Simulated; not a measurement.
# The cost of calculations on CH3BFNO

CH3BFNO has 8 atoms, and is taken here with a charge of +1 and with spin multiplicity 2. A run at the CCSD/def2-mTZVP level (109 basis functions) needed 2.3 min, on 2 threads of an Intel Xeon 6975P-C (Granite Rapids). Every run below took under five minutes.

Neighbour distances include: C–O 1.77 Å, B–F 1.13 Å, C–N 1.36 Å, B–O 1.63 Å. No bond of normal length joins CH2BFNO and H, which come within 1.67 Å. The geometry need not be a minimum. Single point, run with an electronic-structure code. Settings: def2-mTZVP (109 functions); unrestricted; density fitting. CCSD (5 frozen orbitals) took 2.3 min on 2 threads of an Intel Xeon 6975P-C (Granite Rapids). Result: energy −293.29029 hartree, correlation energy −0.77134 hartree.

⟨S²⟩ of the unrestricted determinant reaches 1.33, against 0.75 for a pure spin state. The T1 diagnostic reaches 0.050, so coupled cluster is less dependable here than usual.

Another geometry was used too. Neighbour distances include: B–F 1.31 Å, C–N 1.23 Å, B–O 1.36 Å, B–C 1.52 Å. The geometry need not be a minimum. Single point, run with an electronic-structure code. Settings: def2-mTZVPP (125 functions); restricted open-shell; no search from other starts. B3LYP5 took 4.9 s on 2 threads of an Intel Xeon 6975P-C (Granite Rapids). Result: energy −294.26201 hartree.

The CCSD/def2-mTZVP run was launched with `dft run in.yaml --threads 2 --pin off --events-out ev --progress --plain --max-ram 4352MiB`.

Each time is the wall time of a single run on a shared host, where other jobs can slow it. The program was a development build of December 2026, and later builds may differ in speed. Unless noted, its times include a search for a lower state from other starts. Results belong to these settings; their convergence is not shown here.
